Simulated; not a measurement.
# Timings for C2H5BF: HF and r²SCAN

C2H5BF (SMILES BC=C.[F-]) has 9 atoms, and is taken here with a charge of −1 and with spin multiplicity 1. A run at the r²SCAN-D4/def2-SVPD level (123 basis functions) took 1.8 s, on 2 threads of an Arm Neoverse V2. Every run below took under ten seconds.

Neighbour distances: C–C 1.40 Å, B–C 1.48 Å, C–H 1.08 to 1.09 Å, B–H 1.19 to 1.20 Å. No bond of normal length joins C2H5B and F, which come within 1.79 Å. Single points, computed with an electronic-structure code. Each run used 2 threads of an Arm Neoverse V2.
- r²SCAN-D4 (def2-SVPD, 123 functions; no search from other starts): 1.8 s; energy −203.65009 hartree
- HF (STO-3G, 25 functions): 0.08 s; energy −199.86675 hartree

No cost ratio is given, since the runs differ in settings.

The r²SCAN-D4/def2-SVPD run was launched with `dft run input.yaml --threads 2 --pin off --max-ram 4350MiB --events-out events.jsonl --progress --plain --runs-dir runs`.

Times are wall-clock times, each measured once on a host shared with other jobs, which makes it rough. The program was a development build of December 2026, and later builds may differ in speed. Unless noted, its times include a search for a lower state from other starts. Results belong to these settings; their convergence is not shown here.
